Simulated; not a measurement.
# How long does HSE06 take for CaGa63O96?

The system is a supercell of composition CaGa63O96. A run at the HSE06 level (160 atoms, 1×1×1 shifted k mesh) took 4.9 min, on one NVIDIA GB200 GPU and 8 threads of an Arm Neoverse V2.

Cell: 160 atoms, edges of 12.277, 12.189 and 11.621 Å, angles of 90°, 103.7° and 90°, 10.56 Å³ per atom. Single point with forces, populations and analysis of states, computed with an electronic-structure code. Settings: plane waves to 420 eV with PAW; a 1×1×1 shifted k mesh; spin-polarised; symmetry off. HSE06 took 4.9 min on one NVIDIA GB200 GPU and 8 threads of an Arm Neoverse V2. Result: gap 0.26 eV, largest force 0.467 eV/Å, net moment 1.00 μB.

Starting cell: 160 atoms, edges of 12.277, 12.189 and 11.621 Å, angles of 90°, 103.7° and 90°, 10.56 Å³ per atom. Its atoms' positions may differ from those above. Relaxation of the atoms, run with an electronic-structure code. Further output: populations. Settings: plane waves to 420 eV with PAW; a 1×1×1 shifted k mesh; spin-polarised; symmetry off. PBEsol took 18 s on one NVIDIA GB200 GPU and 8 threads of an Arm Neoverse V2. Result: gap 0.04 eV, net moment 0.98 μB.

The HSE06 run was launched with `dft run in.yaml --threads 8 --pin off --max-ram 118750MiB --runs-dir r --events-out ev --progress --plain --backend cuda --devices 0, --max-vram 170GiB`.

Times are wall-clock times, each measured once on a shared host, where other jobs can slow it. Other jobs may have used the GPU too. The program was a development build of December 2026, and later builds may differ in speed. With spin, its times can include a search for a lower state. Gaps lie between the cell's highest filled and lowest empty level on the k mesh. Results belong to these settings; their convergence is not shown here.
